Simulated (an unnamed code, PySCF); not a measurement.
# C4H7N3O: results and run times by method

C4H7N3O (SMILES CC(O)c1nc[nH]n1) has 15 atoms, and is taken here as neutral and with spin multiplicity 1. A run at the CCSD(T)/def2-SVP level (147 basis functions) finished in 45 s in the unnamed code, on 4 threads of an Arm Neoverse V1.

Neighbour distances include: C–O 1.41 Å, N–N 1.35 Å, C–N 1.32 to 1.37 Å, C–C 1.51 to 1.53 Å. Single points, run with the unnamed code. Each run used 4 threads of an Arm Neoverse V1.
- MP2 (def2-TZVPP, 346 functions; 8 frozen orbitals): 11 s; energy −395.38831 hartree, correlation energy −1.49781 hartree
- CCSD(T) (def2-SVP, 147 functions; 8 frozen orbitals): 45 s; energy −394.74108 hartree, correlation energy −1.30465 hartree

No ratio is drawn from the two times, since the runs differ in settings.

Another geometry was used too. Neighbour distances include: C–O 1.41 Å, N–N 1.34 Å, C–N 1.31 to 1.36 Å, C–C 1.49 to 1.54 Å. NMR calculation, computed with PySCF 2.14.0 (with in-house routines). Settings: pcSseg-1 (171 functions); density fitting; continuum solvent, tetrahydrofuran; CAM-B3LYP. Result: mean C shielding 76.8 ppm, mean H shielding 27.36 ppm, HOMO–LUMO gap 10.34 eV.

Neighbour distances include: C–O 1.41 Å, N–N 1.34 Å, C–N 1.31 to 1.36 Å, C–C 1.49 to 1.54 Å. Single point, computed with the unnamed code. Settings: def2-SVP (147 functions); no search from other starts. r²SCAN-D4 took 2.0 s on 4 threads of an Arm Neoverse V1. Result: energy −395.59422 hartree.

The CCSD(T)/def2-SVP run was launched with `dft run input.yaml --threads 4 --pin off --max-ram 7830MiB --events-out events.jsonl --progress --plain --runs-dir runs`.

Times are wall-clock times, each measured once on a shared host, where other jobs can slow it. The times of the unnamed code are those of a development build of December 2026. Unless noted, its times include a search for a lower state from other starts. Results belong to these settings; their convergence is not shown here.
